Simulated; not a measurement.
# How long does CCSD(T) take for SiNH4OClF?

SiNH4OClF (SMILES N[Si]([OH2+])(F)Cl) has 9 atoms, and is taken here with a charge of +1 and with spin multiplicity 1. A run at the CCSD(T)/def2-SVP level (98 basis functions) finished in 7.5 s, on 1 thread of an Intel Xeon 6975P-C (Granite Rapids). Every run below took under ten seconds.

Neighbour distances include: Si–Cl 1.99 Å, Si–F 1.59 Å, Si–O 1.85 Å, Si–N 1.66 Å. Single points, run with an electronic-structure code. Each run used 1 thread of an Intel Xeon 6975P-C (Granite Rapids).

| Method | Basis | Energy (hartree) | Correlation energy (hartree) | HOMO–LUMO gap (eV) | Wall time | Notes |
| --- | --- | --- | --- | --- | --- | --- |
| PBE0 | def2-TZVPD (242 functions) | −981.44916 | – | 8.03 | 9.6 s | also forces |
| MP2 | def2-TZVPP (233 functions) | −980.58774 | −1.00243 | – | 5.7 s | 13 frozen orbitals |
| CCSD(T) | def2-SVP (98 functions) | −979.83499 | −0.81720 | – | 7.5 s | 13 frozen orbitals |

No ratio to PBE0/def2-TZVPD is drawn for MP2/def2-TZVPP or CCSD(T)/def2-SVP, since the runs differ in settings.

Another geometry was used too. Neighbour distances include: Si–Cl 1.94 Å, Si–F 1.59 Å, Si–O 1.95 Å, Si–N 1.67 Å. Single point, run with an electronic-structure code. Settings: def2-SVP (98 functions); no search from other starts. r²SCAN-D4 took 1.5 s on 1 thread of an Intel Xeon 6975P-C (Granite Rapids). Result: energy −981.23334 hartree, HOMO–LUMO gap 6.62 eV.

The CCSD(T)/def2-SVP run was launched with `dft run input.yaml --threads 1 --pin off --max-ram 2610MiB --events-out events.jsonl --progress --plain --runs-dir runs`.

Times are wall-clock times, each measured once on a shared host, where other jobs can slow it. The times of the program are those of a development build of December 2026. Unless noted, its times include a search for a lower state from other starts. Results belong to these settings; their convergence is not shown here.
